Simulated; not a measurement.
# How long does B2GP-PLYP take for B6N7H20?

B6N7H20 has 33 atoms, and is taken here with a charge of +1 and with spin multiplicity 3, which need not be its ground state. A run at the B2GP-PLYP/6-31++G** level (354 basis functions) needed 19 s, on one NVIDIA H100 GPU and 2 threads of an AMD EPYC 7R13 (Zen 3). Every run below took under a minute.

Neighbour distances: B–N 1.54 to 1.63 Å, N–H 1.02 to 1.03 Å, B–H 1.21 to 1.22 Å. Single points, run with an electronic-structure code. Settings: unrestricted; no search from other starts. Each one ran with one NVIDIA H100 GPU and 2 threads of an AMD EPYC 7R13 (Zen 3).
- PBE-D4 (def2-TZVP, 523 functions; density fitting; started from an earlier run): 5.5 s; energy −543.91416 hartree
- PBE0-D4 (def2-TZVP, 523 functions; density fitting): 8.5 s; energy −543.96320 hartree
- B2GP-PLYP (6-31++G**, 354 functions; 13 frozen orbitals; also forces): 19 s; energy −543.69960 hartree

No ratio to PBE-D4/def2-TZVP is drawn for PBE0-D4/def2-TZVP or B2GP-PLYP/6-31++G**, since the runs differ in settings.

The B2GP-PLYP/6-31++G** run was launched with `dft run in.yaml --threads 2 --pin off --events-out ev --progress --plain --max-ram 22528MiB --backend cuda --devices 0, --max-vram 18GiB`.

Each time is the wall time of a single run on a shared host, where other jobs can slow it. Other jobs may have used the GPU too. The times of the program are those of a development build of December 2026. Results belong to these settings; their convergence is not shown here.
